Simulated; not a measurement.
# What PBE and RPA@PBE cost for C4CrN4Se4

C4CrN4Se4 has 13 atoms, and is taken here with a charge of −2 and with spin multiplicity 3, which need not be its ground state. A run at the RPA@PBE/def2-TZVP level (485 basis functions) needed 13 s, on one NVIDIA H100 GPU and 2 threads of an AMD EPYC 7R13 (Zen 3), building on an earlier run. Every run below took under a minute.

Neighbour distances: C–Se 1.78 Å, Cr–N 1.97 Å, C–N 1.19 Å. Single points, run with an electronic-structure code. Settings: def2-TZVP (485 functions); unrestricted; no search from other starts; started from an earlier run. Each run used one NVIDIA H100 GPU and 2 threads of an AMD EPYC 7R13 (Zen 3).

| Method | Energy (hartree) | Correlation energy (hartree) | Wall time | Notes |
| --- | --- | --- | --- | --- |
| PBE-D4 | −11020.44076 | – | 9.0 s | density fitting |
| r²SCAN-D4 | −11022.25373 | – | 10 s | density fitting |
| HF | −11012.30388 | – | 6.5 s | density fitting |
| PBE0-D4 | −11020.72626 | – | 12 s | density fitting |
| r²SCANh-D4 | −11022.19464 | – | 9.5 s | density fitting |
| B2PLYP | −11020.51868 | – | 10 s | 49 frozen orbitals; density fitting |
| MP2 | −11015.10671 | −2.80237 | 11 s | 49 frozen orbitals |
| RPA@PBE | −11016.29251 | −4.26988 | 13 s | 49 frozen orbitals |

No ratio to PBE-D4 is drawn for the higher levels, because of different settings or a start from an earlier run. The highest filled level lies above zero in at least one run, where the extra charge is then held only by the finite basis. ⟨S²⟩ of the unrestricted determinant reaches 3.10, against 2.00 for a pure spin state.

The RPA@PBE run was launched with `dft run in.yaml --threads 2 --pin off --events-out ev --progress --plain --max-ram 22528MiB --backend cuda --devices 0, --max-vram 18GiB`.

Times are wall-clock times, each measured once on a shared host, where other jobs can slow it. Other jobs may have used the GPU too. The times of the program are those of a development build of December 2026. Results belong to these settings; their convergence is not shown here.
